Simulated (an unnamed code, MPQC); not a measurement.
# Timings for BH3Te: LDA, CCSD(T) and more

BH3Te (SMILES B[TeH]) has 5 atoms, and is taken here as neutral and with spin multiplicity 1. A run at the CCSD(T)/def2-QZVPP level (229 basis functions) needed 7.5 min in the unnamed code, on 2 threads of an Arm Neoverse V1. Every run below took under ten minutes.

Neighbour distances: B–Te 2.10 Å, Te–H 1.66 Å, B–H 1.19 Å. Single points, run with the unnamed code. Settings: core potential.

| Method | Basis | Energy (hartree) | Correlation energy (hartree) | HOMO–LUMO gap (eV) | Wall time | Hardware | Notes |
| --- | --- | --- | --- | --- | --- | --- | --- |
| LDA | def2-TZVPP (123 functions) | −293.96472 | – | 3.65 | 0.55 s | 2 threads, Arm Neoverse V1 |  |
| revPBE-D4 | def2-TZVPP (123 functions) | −294.71938 | – | 3.74 | 0.95 s | 2 threads, Arm Neoverse V1 |  |
| B97M-V | def2-TZVPP (123 functions) | −294.67307 | – | 4.11 | 4.0 s | 2 threads, Arm Neoverse V1 |  |
| r²SCAN-D4 | def2-TZVPP (123 functions) | −294.75715 | – | – | 1.8 s | 2 threads, AMD EPYC 7R13 (Zen 3) |  |
| HSE06-D4 | def2-TZVPP (123 functions) | −294.64055 | – | 4.74 | 1.2 s | 2 threads, Arm Neoverse V1 |  |
| PBE0-D4 | def2-TZVPP (123 functions) | −294.64477 | – | 5.51 | 1.1 s | 2 threads, Arm Neoverse V1 |  |
| r²SCANh-D4 | def2-TZVPP (123 functions) | −294.74552 | – | 4.85 | 2.1 s | 2 threads, Arm Neoverse V1 |  |
| PBE-QIDH | def2-TZVPP (123 functions) | −294.47513 | – | – | 1.9 s | 2 threads, Arm Neoverse V1 | 5 frozen orbitals |
| RPA@PBE | def2-TZVPP (123 functions) | −294.23169 | −0.82589 | – | 2.1 s | 2 threads, Arm Neoverse V1 | 5 frozen orbitals |
| CCSD(T) | def2-TZVPP (123 functions) | −294.02107 | −0.58942 | – | 10 s | 2 threads, Arm Neoverse V1 | 5 frozen orbitals |
| CCSD(T) | def2-QZVPP (229 functions) | −294.17278 | −0.73805 | – | 7.5 min | 2 threads, Arm Neoverse V1 | 5 frozen orbitals |

At the same numerical settings on the same kind of machine, PBE-QIDH/def2-TZVPP took about 0.49 times as long as B97M-V/def2-TZVPP, RPA@PBE/def2-TZVPP about 0.52 times and CCSD(T)/def2-TZVPP about 2.5 times. A ratio under one can come from fewer iterations or a quieter host. No ratio to B97M-V/def2-TZVPP is drawn for CCSD(T)/def2-QZVPP, since the runs differ in settings.

Another geometry was used too. Neighbour distances: B–Te 2.08 Å, Te–H 1.64 Å, B–H 1.16 to 1.17 Å. Single points with forces, computed with MPQC 2.3.1. Settings: STO-3G (35 functions); started from an earlier run. Each run used 1 thread of an AMD EPYC 9R45 (Zen 5).

| Method | Energy (hartree) | Correlation energy (hartree) | HOMO–LUMO gap (eV) | Wall time | Notes |
| --- | --- | --- | --- | --- | --- |
| HF | −6573.24049 | – | 13.56 | 0.63 s |  |
| MP2 | −6573.30042 | −0.05993 | – | 1.8 s | 19 frozen orbitals |

No cost ratio is given, because of a start from an earlier run.

The CCSD(T)/def2-QZVPP run was launched with `dft run in.yaml --threads 2 --pin off --events-out ev --progress --plain --max-ram 4352MiB`.

Each time is the wall time of a single run on a shared host, where other jobs can slow it. The times of the unnamed code are those of a development build of December 2026. Unless noted, its times include a search for a lower state from other starts. Results belong to these settings; their convergence is not shown here.
